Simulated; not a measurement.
# Timings for CH7GeNO: PBE, CCSD(T) and more

CH7GeNO (SMILES C[NH][GeH2][OH]) has 11 atoms, and is taken here as neutral and with spin multiplicity 1. A run at the CCSD(T)/def2-TZVPP level (239 basis functions) needed 2.2 min, on 4 threads of an Arm Neoverse V2. Every run below took under five minutes.

Neighbour distances include: Ge–O 1.79 Å, Ge–N 1.82 Å, C–N 1.45 Å, Ge–H 1.53 to 1.54 Å. Single points, run with an electronic-structure code. Each one ran with 4 threads of an Arm Neoverse V2.

| Method | Basis | Energy (hartree) | Correlation energy (hartree) | HOMO–LUMO gap (eV) | Dipole (D) | Wall time | Notes |
| --- | --- | --- | --- | --- | --- | --- | --- |
| PBE-D4 | def2-TZVPP (239 functions) | −2248.87527 | – | 5.10 | 1.88 | 1.8 s | also forces |
| r²SCAN-D4 | def2-TZVPP (239 functions) | −2249.29225 | – | 5.88 | 1.91 | 3.7 s | also forces |
| PBE0-D4 | def2-TZVPP (239 functions) | −2248.94153 | – | 7.34 | – | 2.1 s |  |
| ωB97M-V | def2-TZVPP (239 functions) | −2249.20152 | – | 11.23 | 1.91 | 8.5 s | also forces |
| ωB97X-V | def2-TZVPP (239 functions) | −2249.15086 | – | 11.70 | – | 6.0 s |  |
| B2PLYP | def2-TZVPP (239 functions) | −2248.89469 | – | – | – | 4.0 s | 12 frozen orbitals |
| MP2 | def2-QZVPP (470 functions) | −2247.97908 | −1.20549 | – | – | 17 s | 12 frozen orbitals |
| CCSD(T) | def2-TZVPP (239 functions) | −2247.67866 | −0.95602 | – | – | 2.2 min | 12 frozen orbitals |

On like hardware and at like settings, r²SCAN-D4/def2-TZVPP took about 2.0 times as long as PBE-D4/def2-TZVPP, and ωB97M-V/def2-TZVPP about 4.7 times. No ratio to PBE-D4/def2-TZVPP is drawn for the other higher levels, since the runs differ in settings.

The CCSD(T)/def2-TZVPP run was launched with `dft run in.yaml --threads 4 --pin off --events-out ev --progress --plain --max-ram 10444MiB`.

Times are wall-clock times, each measured once on a shared host, where other jobs can slow it. The program was a development build of December 2026, and later builds may differ in speed. Unless noted, its times include a search for a lower state from other starts. The results hold for the settings shown, and need not be converged.
